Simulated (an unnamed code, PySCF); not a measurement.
Timings for C5H7BS: r²SCAN, CCSD(T) and more

C5H7BS (SMILES Bc1sccc1C) has 14 atoms, and is taken here as neutral and with spin multiplicity 1. A run at the CCSD(T)/def2-SVP level (137 basis functions) took 18 s in the unnamed code, on 4 threads of an Arm Neoverse V1.

Neighbour distances include: C–S 1.70 to 1.74 Å, C–C 1.38 to 1.50 Å, B–C 1.52 Å, C–H 1.09 to 1.10 Å. Single points, run with the unnamed code. Each run used 4 threads of an Arm Neoverse V1.

Method   Basis                       Energy (hartree)  Correlation energy (hartree)  Wall time  Notes
MP2      def2-TZVPP (326 functions)  −616.78624        −1.08587                      8.1 s      11 frozen orbitals
CCSD(T)  def2-SVP (137 functions)    −616.30043        −0.97834                      18 s       11 frozen orbitals

No ratio is drawn from the two times, since the runs differ in settings.

Another geometry was used too. Neighbour distances include: C–S 1.71 to 1.75 Å, C–C 1.36 to 1.49 Å, B–C 1.52 Å, C–H 1.07 to 1.09 Å. TDDFT calculation with polarisability, computed with PySCF 2.14.0 (with in-house routines). Settings: def2-SVPD (203 functions); density fitting; PBE0 (6 singlets and 2 triplets). Result: lowest singlet excitation 4.42 eV, HOMO–LUMO gap 5.13 eV.

Neighbour distances include: C–S 1.71 to 1.75 Å, C–C 1.36 to 1.49 Å, B–C 1.52 Å, C–H 1.07 to 1.09 Å. Single point, run with the unnamed code. Settings: def2-SVP (137 functions); no search from other starts. r²SCAN-D4 took 1.6 s on 2 threads of an Intel Xeon 6975P-C (Granite Rapids). Result: energy −617.32453 hartree, HOMO–LUMO gap 3.72 eV.

The CCSD(T)/def2-SVP run was launched with:
    dft run input.yaml --threads 4 --pin off --max-ram 7830MiB --events-out events.jsonl --progress --plain --runs-dir runs

Times are wall-clock times, each measured once on a host shared with other jobs, which makes it rough. The times of the unnamed code are those of a development build of December 2026. Unless noted, its times include a search for a lower state from other starts. The results hold for the settings shown, and need not be converged.
